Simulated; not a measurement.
# The cost of calculations on Mo2P2

Mo2P2 has 4 atoms, and is taken here as neutral and with spin multiplicity 1. A run at the RPA@PBE/def2-TZVP level (154 basis functions) took 7.5 s, on 4 threads of an Arm Neoverse V2, building on an earlier run. Every run below took under a minute.

Neighbour distances: Mo–Mo 2.11 Å, Mo–P 2.18 to 2.62 Å. Single points, computed with an electronic-structure code. Settings: def2-TZVP (154 functions); no search from other starts; core potential; started from an earlier run. Each run used 4 threads of an Arm Neoverse V2.

| Method | Energy (hartree) | Correlation energy (hartree) | HOMO–LUMO gap (eV) | Wall time | Notes |
| --- | --- | --- | --- | --- | --- |
| PBE-D4 | −818.90134 | – | 1.23 | 1.9 s |  |
| B97M-V | −818.93561 | – | 1.32 | 8.0 s |  |
| r²SCAN-D4 | −819.13571 | – | 1.45 | 4.9 s |  |
| CAM-B3LYP-D4 | −818.96801 | – | 4.57 | 3.4 s |  |
| PBE0-D4 | −818.81830 | – | 2.70 | 2.8 s |  |
| ωB97X-V | −818.83645 | – | 6.31 | 13 s |  |
| PBE-QIDH | −818.53668 | – | – | 6.5 s | 10 frozen orbitals |
| MP2 | −817.73873 | −1.38925 | – | 6.0 s | 10 frozen orbitals |
| RPA@PBE | −818.05267 | −1.77802 | – | 7.5 s | 10 frozen orbitals |

No ratio to PBE-D4 is drawn for the higher levels, because of a start from an earlier run.

The RPA@PBE run was launched with `dft run in.yaml --threads 4 --pin off --events-out ev --progress --plain --max-ram 3916MiB`.

Each time is the wall time of a single run on a host shared with other jobs, which makes it rough. The times of the program are those of a development build of December 2026. Results belong to these settings; their convergence is not shown here.
